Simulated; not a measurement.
# Timings for SnPHO: HF and r²SCAN

SnPHO (SMILES O=[PH]=[Sn]) has 4 atoms, and is taken here as neutral and with spin multiplicity 1. A run at the r²SCAN-D4/def2-SVP level (63 basis functions) needed 6.9 s, on 1 thread of an AMD EPYC (Zen 3). Every run below took under ten seconds.

Neighbour distances: Sn–P 2.37 Å, P–O 1.48 Å, P–H 1.42 Å. Single points, computed with an electronic-structure code. Each one ran with 1 thread of an AMD EPYC (Zen 3).

| Method | Basis | Energy (hartree) | Wall time | Notes |
| --- | --- | --- | --- | --- |
| r²SCAN-D4 | def2-SVP (63 functions) | −631.27687 | 6.9 s | no search from other starts; core potential |
| HF | STO-3G (42 functions) | −6374.42240 | 6.7 s |  |

No cost ratio is given, since the runs differ in settings. A busy host probably lengthened the runs of r²SCAN-D4/def2-SVP and HF/STO-3G.

The r²SCAN-D4/def2-SVP run was launched with `dft run input.yaml --threads 1 --pin off --max-ram 2610MiB --events-out events.jsonl --progress --plain --runs-dir runs`.

Times are wall-clock times, each measured once on a host shared with other jobs, which makes it rough. The program was a development build of December 2026, and later builds may differ in speed. Unless noted, its times include a search for a lower state from other starts. Results belong to these settings; their convergence is not shown here.
